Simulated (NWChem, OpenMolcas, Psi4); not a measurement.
# The cost of calculations on C5H10

C5H10 (SMILES C=CCCC) has 15 atoms, and is taken here as neutral and with spin multiplicity 3, which need not be its ground state. A run at the CCSD/6-31G* level (90 basis functions) took 50 s in Psi4, on 1 thread of an AMD EPYC 9R45 (Zen 5).

Neighbour distances: C–C 1.33 to 1.53 Å, C–H 1.08 to 1.10 Å. Single points, run with Psi4 1.11. Settings: 6-31G* (90 functions); unrestricted.

| Method | Energy (hartree) | Correlation energy (hartree) | Dipole (D) | Wall time | Hardware | Notes |
| --- | --- | --- | --- | --- | --- | --- |
| PBE | −196.06703 | – | 0.28 | 67 s | 1 thread, Intel Xeon Platinum 8375C (Ice Lake) |  |
| r²SCAN | −196.23195 | – | 0.22 | 96 s | 1 thread, AMD EPYC 9R45 (Zen 5) |  |
| HF | −195.00876 | – | 0.12 | 6.0 s | 1 thread, Intel Xeon 6975P-C (Granite Rapids) | also forces |
| B3LYP | −196.36319 | – | 0.22 | 37 s | 1 thread, AMD EPYC 9R45 (Zen 5) | also forces |
| PBE0 | −196.11596 | – | 0.21 | 41 s | 1 thread, AMD EPYC 9R45 (Zen 5) | also forces |
| ωB97M-V | −196.22978 | – | 0.20 | 10 min | 1 thread, Intel Xeon Platinum 8488C (Sapphire Rapids) |  |
| DSD-PBEP86 | −195.86582 | – | – | 62 s | 1 thread, Intel Xeon Platinum 8259CL (Cascade Lake) | 5 frozen orbitals; density fitting for correlation |
| MP2 | −195.60476 | −0.59601 | – | 6.0 s | 1 thread, Intel Xeon 6975P-C (Granite Rapids) | 5 frozen orbitals |
| MP3 | −195.66126 | −0.65250 | – | 21 s | 1 thread, Intel Xeon Platinum 8259CL (Cascade Lake) | 5 frozen orbitals |
| CCSD | −195.67436 | −0.66560 | – | 50 s | 1 thread, AMD EPYC 9R45 (Zen 5) | 5 frozen orbitals |

No ratio to PBE is drawn for the higher levels, since the runs differ in hardware and settings. MP2 gives 90 % of the correlation energy of CCSD.

The geometry is the same as above. Single points, run with NWChem 7.3.0. Settings: 6-31G* (90 functions); unrestricted.

| Method | Energy (hartree) | Correlation energy (hartree) | Dipole (D) | Notes |
| --- | --- | --- | --- | --- |
| PBE | −196.06703 | – | 0.28 |  |
| M06-L | −196.32502 | – | 0.21 |  |
| HF | −195.00876 | – | 0.12 |  |
| PBE0 | −196.11596 | – | 0.21 |  |
| B2PLYP | −196.09447 | – | – | 5 frozen orbitals |
| MP2 | −195.60476 | −0.59601 | – | 5 frozen orbitals |

The geometry is the same as above. Single points, computed with OpenMolcas 26.06. Settings: 6-31G* (90 functions); unrestricted. Each one ran with 1 thread of an Arm Neoverse V2.

| Method | Energy (hartree) | Dipole (D) |
| --- | --- | --- |
| PBE | −196.06703 | 0.28 |
| r²SCAN | −196.23193 | 0.22 |
| HF | −195.00876 | 0.12 |
| PBE0 | −196.11596 | 0.21 |

The CCSD run was launched with `psi4 c5h10.dat c5h10.out -n 1`.

Times are wall-clock times, each measured once on a shared host, where other jobs can slow it. The results hold for the settings shown, and need not be converged.
